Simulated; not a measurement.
# C4H13BSi at 2 levels of theory: results, times and hardware

C4H13BSi has 19 atoms, and is taken here with a charge of +1 and with spin multiplicity 2. A run at the PBE-QIDH/def2-TZVPD level (345 basis functions) finished in 2.7 min, on 4 threads of an Intel Xeon Platinum 8375C (Ice Lake).

Neighbour distances include: Si–C 1.80 to 2.09 Å, B–Si 2.35 Å, B–C 1.17 Å, C–H 0.66 to 1.29 Å. No bond of normal length joins its 6 pieces, which come within 1.35 Å. The geometry need not be a minimum. Single point with forces, run with an electronic-structure code. Settings: aug-pcseg-2 (579 functions); unrestricted. r²SCAN0-D3(BJ)-ATM took 68 s on 4 threads of an Intel Xeon Platinum 8375C (Ice Lake). Result: energy −473.38600 hartree.

Another geometry was used too. Neighbour distances: Si–C 1.82 to 2.02 Å, B–C 1.24 Å, C–H 0.71 to 1.31 Å, B–H 1.11 Å. No bond of normal length joins C4H11BSi, H and H, which come within 1.39 Å. The geometry need not be a minimum. Single point, run with an electronic-structure code. Settings: def2-TZVPD (345 functions); unrestricted; scalar-relativistic. PBE-QIDH (10 frozen orbitals) took 2.7 min on 4 threads of an Intel Xeon Platinum 8375C (Ice Lake). Result: energy −473.81546 hartree.

The PBE-QIDH/def2-TZVPD run was launched with `dft run in.yaml --threads 4 --pin off --events-out ev --progress --plain --max-ram 11315MiB`.

Times are wall-clock times, each measured once on a host shared with other jobs, which makes it rough. The times of the program are those of a development build of December 2026. Unless noted, its times include a search for a lower state from other starts. The results hold for the settings shown, and need not be converged.
